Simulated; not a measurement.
# Timings for Be2O3: PBE, CCSD(T) and more

Be2O3 has 5 atoms, and is taken here with a charge of +1 and with spin multiplicity 2. A run at the CCSD(T)/def2-TZVPP level (131 basis functions) finished in 50 s, on 4 threads of an Arm Neoverse V1, building on an earlier run. Every run below took under a minute.

Neighbour distances: O–O 1.53 Å, Be–O 1.46 to 1.50 Å, Be–Be 1.96 Å. Single points, computed with an electronic-structure code. Settings: unrestricted; no search from other starts; started from an earlier run. Hardware for each run: 4 threads of an Arm Neoverse V1.

| Method | Basis | Energy (hartree) | Correlation energy (hartree) | Wall time | Notes |
| --- | --- | --- | --- | --- | --- |
| PBE-D4 | def2-TZVP (131 functions) | −254.67640 | – | 2.5 s |  |
| r²SCAN-D4 | def2-TZVP (131 functions) | −254.83374 | – | 3.2 s |  |
| PBE0-D4 | def2-TZVP (131 functions) | −254.65932 | – | 1.5 s |  |
| CCSD(T) | def2-TZVPP (131 functions) | −254.51463 | −0.84478 | 50 s | 3 frozen orbitals |

No ratio to PBE-D4/def2-TZVP is drawn for r²SCAN-D4/def2-TZVP, PBE0-D4/def2-TZVP or CCSD(T)/def2-TZVPP, because of different settings or a start from an earlier run. ⟨S²⟩ of the unrestricted determinant reaches 0.90, against 0.75 for a pure spin state. The T1 diagnostic reaches 0.067, so coupled cluster is less dependable here than usual.

The CCSD(T)/def2-TZVPP run was launched with `dft run in.yaml --threads 4 --pin off --events-out ev --progress --plain --max-ram 3916MiB`.

Each time is the wall time of a single run on a host shared with other jobs, which makes it rough. The program was a development build of December 2026, and later builds may differ in speed. The results hold for the settings shown, and need not be converged.
